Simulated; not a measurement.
# What PBE and CCSD(T) cost for C2H9N3W

C2H9N3W has 15 atoms, and is taken here with a charge of +1 and with spin multiplicity 2. A run at the CCSD(T)/def2-SVP level (147 basis functions) needed 5.5 s, on one NVIDIA H100 GPU and 2 threads of an AMD EPYC 7R13 (Zen 3), building on an earlier run. Every run below took under five minutes.

Neighbour distances include: W–N 1.97 Å, W–C 1.76 Å, C–C 1.47 Å, N–H 1.02 Å. Single points, run with an electronic-structure code. Settings: unrestricted; no search from other starts; core potential.
- PBE-D4 (def2-TZVP, 249 functions; started from an earlier run): 20 s on 2 threads of an AMD EPYC 7R13 (Zen 3); energy −312.62116 hartree
- CAM-B3LYP-D4 (def2-TZVP, 249 functions; started from an earlier run): 71 s on 2 threads of an AMD EPYC 7R13 (Zen 3); energy −312.68692 hartree
- PBE0-D4 (def2-TZVP, 249 functions): 99 s on 2 threads of an AMD EPYC 7R13 (Zen 3); energy −312.56590 hartree
- CCSD(T) (def2-SVP, 147 functions; 5 frozen orbitals; started from an earlier run): 5.5 s on one NVIDIA H100 GPU and 2 threads of an AMD EPYC 7R13 (Zen 3); energy −311.47306 hartree, correlation energy −1.19984 hartree

No ratio to PBE-D4/def2-TZVP is drawn for CAM-B3LYP-D4/def2-TZVP, PBE0-D4/def2-TZVP or CCSD(T)/def2-SVP, because of different hardware or settings or a start from an earlier run. ⟨S²⟩ of the unrestricted determinant reaches 0.94, against 0.75 for a pure spin state.

The CCSD(T)/def2-SVP run was launched with `dft run in.yaml --threads 2 --pin off --events-out ev --progress --plain --max-ram 20480MiB --backend cuda --devices 0, --max-vram 18GiB`.

Each time is the wall time of a single run on a shared host, where other jobs can slow it. Other jobs may have used the GPU too. The program was a development build of December 2026, and later builds may differ in speed. Results belong to these settings; their convergence is not shown here.
